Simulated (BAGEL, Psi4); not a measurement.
# What HF and CCSD(T) cost for C2H2ClO

C2H2ClO (SMILES C=C([O-])Cl) has 6 atoms, and is taken here with a charge of −1 and with spin multiplicity 1. A run at the CCSD(T)/def2-SVPD level (106 basis functions) took 58 s in Psi4, on 1 thread of an Intel Xeon Platinum 8488C (Sapphire Rapids).

Neighbour distances: C–Cl 2.01 Å, C–O 1.21 Å, C–C 1.33 Å, C–H 1.07 to 1.08 Å. Single points, run with BAGEL 1.2.2. Settings: def2-SVPD (106 functions); density fitting with qzvpp-jkfit. Each run used 1 thread of an Arm Neoverse V2.
- HF: 1.6 s; energy −611.02087 hartree, HOMO–LUMO gap 10.39 eV
- B3LYP: 7.5 s; energy −612.65788 hartree, HOMO–LUMO gap 5.30 eV
- PBE0: 7.5 s; energy −612.31476 hartree, HOMO–LUMO gap 5.79 eV

No ratio to HF is drawn for B3LYP or PBE0, because of a very short run.

The geometry is the same as above. Single point, run with Psi4 1.11. Settings: def2-SVPD (106 functions). CCSD(T) (8 frozen orbitals) took 58 s on 1 thread of an Intel Xeon Platinum 8488C (Sapphire Rapids). Result: energy −611.69969 hartree, correlation energy −0.67860 hartree.

The CCSD(T) run was launched with `psi4 -i c2h2clo.in -o c2h2clo.out -n 1`.

Times are wall-clock times, each measured once on a host shared with other jobs, which makes it rough. Results belong to these settings; their convergence is not shown here.
